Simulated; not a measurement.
# Timings for CNNaO: PBE, CCSD(T) and more

CNNaO has 4 atoms, and is taken here as neutral and with spin multiplicity 1. A run at the CCSD(T)/def2-TZVPP level (125 basis functions) finished in 80 s, on 2 threads of an Arm Neoverse V1. Every run below took under five minutes.

Neighbour distances: Na–O 2.20 Å, Na–C 2.88 Å, C–O 1.28 Å, C–N 1.20 Å. The geometry need not be a minimum. Single points with forces, run with an electronic-structure code. Settings: def2-TZVPP (125 functions). Hardware for each run: 2 threads of an Arm Neoverse V1.

| Method | Energy (hartree) | Correlation energy (hartree) | HOMO–LUMO gap (eV) | Dipole (D) | Wall time | Notes |
| --- | --- | --- | --- | --- | --- | --- |
| PBE-D4 | −330.16952 | – | – | 11.84 | 1.5 s |  |
| r²SCAN-D4 | −330.34912 | – | – | 12.14 | 2.9 s |  |
| PBE0-D4 | −330.17260 | – | 3.74 | 12.05 | 1.9 s |  |
| ωB97M-V | −330.40522 | – | – | 12.01 | 6.5 s |  |
| CCSD(T) | −329.90094 | −0.78019 | – | – | 80 s | 4 frozen orbitals |

On like hardware and at like settings, r²SCAN-D4 took about 1.9 times as long as PBE-D4, ωB97M-V about 4.3 times and CCSD(T) about 53 times.

The CCSD(T) run was launched with `dft run in.yaml --threads 2 --pin off --events-out ev --progress --plain --max-ram 3481MiB`.

Each time is the wall time of a single run on a shared host, where other jobs can slow it. The program was a development build of December 2026, and later builds may differ in speed. Unless noted, its times include a search for a lower state from other starts. The results hold for the settings shown, and need not be converged.
